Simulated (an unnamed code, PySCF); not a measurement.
# The cost of calculations on C2H9ClSi3

C2H9ClSi3 (SMILES CC1[SiH2][SiH](Cl)[SiH2]1) has 15 atoms, and is taken here as neutral and with spin multiplicity 1. A run at the CCSD(T)/def2-SVP level (145 basis functions) finished in 31 s in the unnamed code, on 2 threads of an Intel Xeon at 2.7 GHz.

Neighbour distances include: Si–Cl 2.09 Å, Si–Si 2.36 Å, Si–C 1.93 Å, C–C 1.53 Å. Single points, computed with the unnamed code. Each one ran with 2 threads of an Intel Xeon at 2.7 GHz.

| Method | Basis | Energy (hartree) | Correlation energy (hartree) | Wall time | Notes |
| --- | --- | --- | --- | --- | --- |
| MP2 | def2-TZVPP (356 functions) | −1408.28134 | −0.90116 | 20 s | 22 frozen orbitals |
| CCSD(T) | def2-SVP (145 functions) | −1407.64767 | −0.81849 | 31 s | 22 frozen orbitals |

No cost ratio is given, since the runs differ in settings.

Another geometry was used too. Neighbour distances include: Si–Cl 2.05 Å, Si–Si 2.34 Å, Si–C 1.94 Å, C–C 1.53 Å. NMR calculation with field gradients, run with PySCF 2.14.0 (with in-house routines). Settings: pcSseg-1 (175 functions); density fitting; PBE0. Result: mean C shielding 173.8 ppm, mean H shielding 28.33 ppm, HOMO–LUMO gap 6.13 eV.

Another geometry was used too. Neighbour distances include: Si–Cl 2.05 Å, Si–Si 2.34 Å, Si–C 1.94 Å, C–C 1.52 Å. Single point, computed with the unnamed code. Settings: def2-SVP (145 functions); no search from other starts. r²SCAN-D4 took 3.9 s on 2 threads of an Intel Xeon at 2.7 GHz. Result: energy −1409.70597 hartree, HOMO–LUMO gap 4.69 eV.

The CCSD(T)/def2-SVP run was launched with `dft run input.yaml --threads 2 --pin off --max-ram 5220MiB --events-out events.jsonl --progress --plain --runs-dir runs`.

Times are wall-clock times, each measured once on a host shared with other jobs, which makes it rough. The times of the unnamed code are those of a development build of December 2026. Unless noted, its times include a search for a lower state from other starts. Results belong to these settings; their convergence is not shown here.
